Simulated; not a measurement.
# CH2NS2: results and run times by method

CH2NS2 has 6 atoms, and is taken here with a charge of −1 and with spin multiplicity 1. A run at the CCSD(T)/def2-TZVPPD level (210 basis functions) needed 87 s, on 2 threads of an Arm Neoverse V2. Every run below took under five minutes.

Neighbour distances: C–S 1.64 Å, C–N 1.17 Å, S–H 1.34 to 1.40 Å. No bond of normal length joins CNS and H2S, which come within 1.74 Å. Single points, computed with an electronic-structure code. Settings: def2-TZVPPD (210 functions). Each run used 2 threads of an Arm Neoverse V2.

| Method | Energy (hartree) | Correlation energy (hartree) | HOMO–LUMO gap (eV) | Wall time | Notes |
| --- | --- | --- | --- | --- | --- |
| PBE-D4 | −890.13992 | – | – | 2.5 s |  |
| r²SCAN-D4 | −890.47812 | – | – | 5.5 s |  |
| B3LYP-D4 | −890.63183 | – | – | 3.3 s |  |
| PBE0-D4 | −890.19624 | – | 5.26 | 3.7 s |  |
| ωB97M-V | −890.50716 | – | – | 11 s |  |
| CCSD(T) | −889.45128 | −0.79345 | – | 87 s | 12 frozen orbitals |

At the same numerical settings on the same kind of machine, r²SCAN-D4 took about 2.2 times as long as PBE-D4, ωB97M-V about 4.3 times and CCSD(T) about 35 times.

The CCSD(T) run was launched with `dft run in.yaml --threads 2 --pin off --events-out ev --progress --plain --max-ram 4352MiB`.

Times are wall-clock times, each measured once on a shared host, where other jobs can slow it. The program was a development build of December 2026, and later builds may differ in speed. Unless noted, its times include a search for a lower state from other starts. The results hold for the settings shown, and need not be converged.
